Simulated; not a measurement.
GaH3Se3: results and run times by method

GaH3Se3 has 7 atoms, and is taken here with a charge of +1 and with spin multiplicity 2. A run at the B3LYP-D4/def2-TZVPP level (234 basis functions) finished in 94 s, on 2 threads of an AMD EPYC 7R13 (Zen 3). Every run below took under ten minutes.

Neighbour distances: Ga–Se 2.32 Å, Se–H 1.47 Å. Single points, run with an electronic-structure code. Settings: def2-TZVPP (234 functions); unrestricted. Hardware for each run: 2 threads of an AMD EPYC 7R13 (Zen 3).

Method     Energy (hartree)  Wall time
PBE-D4     −9129.76462       39 s
r²SCAN-D4  −9131.08457       96 s
B3LYP-D4   −9131.29033       94 s
PBE0-D4    −9130.02113       1.9 min
ωB97M-V    −9130.58907       5.2 min

No ratio to PBE-D4 is drawn for the higher levels, because of searches for a lower state.

The B3LYP-D4 run was launched with:
    dft run in.yaml --threads 2 --pin off --events-out ev --progress --plain --max-ram 32768MiB --backend cpu

Times are wall-clock times, each measured once on a shared host, where other jobs can slow it. The times of the program are those of a development build of December 2026. Unless noted, its times include a search for a lower state from other starts. The results hold for the settings shown, and need not be converged.
